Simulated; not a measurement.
# The cost of calculations on CH4BrSi

CH4BrSi has 7 atoms, and is taken here with a charge of −1 and with spin multiplicity 1. A run at the r²SCAN-D4/def2-SVPD level (117 basis functions) finished in 3.6 s, on 2 threads of an Intel Xeon at 2.5 GHz (Skylake/Cascade Lake).

Neighbour distances: C–Br 1.98 Å, Si–H 1.49 to 1.50 Å, C–H 1.10 to 1.11 Å. No bond of normal length joins CH2Br and SiH2, which come within 2.47 Å. Single points, run with an electronic-structure code. Hardware for each run: 2 threads of an Intel Xeon at 2.5 GHz (Skylake/Cascade Lake).
- r²SCAN-D4 (def2-SVPD, 117 functions; no search from other starts): 3.6 s; energy −2903.58936 hartree
- HF (STO-3G, 36 functions): 0.41 s; energy −2869.68567 hartree

No ratio is drawn from the two times, since the runs differ in settings.

The r²SCAN-D4/def2-SVPD run was launched with `dft run input.yaml --threads 2 --pin off --max-ram 4350MiB --events-out events.jsonl --progress --plain --runs-dir runs`.

Times are wall-clock times, each measured once on a host shared with other jobs, which makes it rough. The times of the program are those of a development build of December 2026. Unless noted, its times include a search for a lower state from other starts. The results hold for the settings shown, and need not be converged.
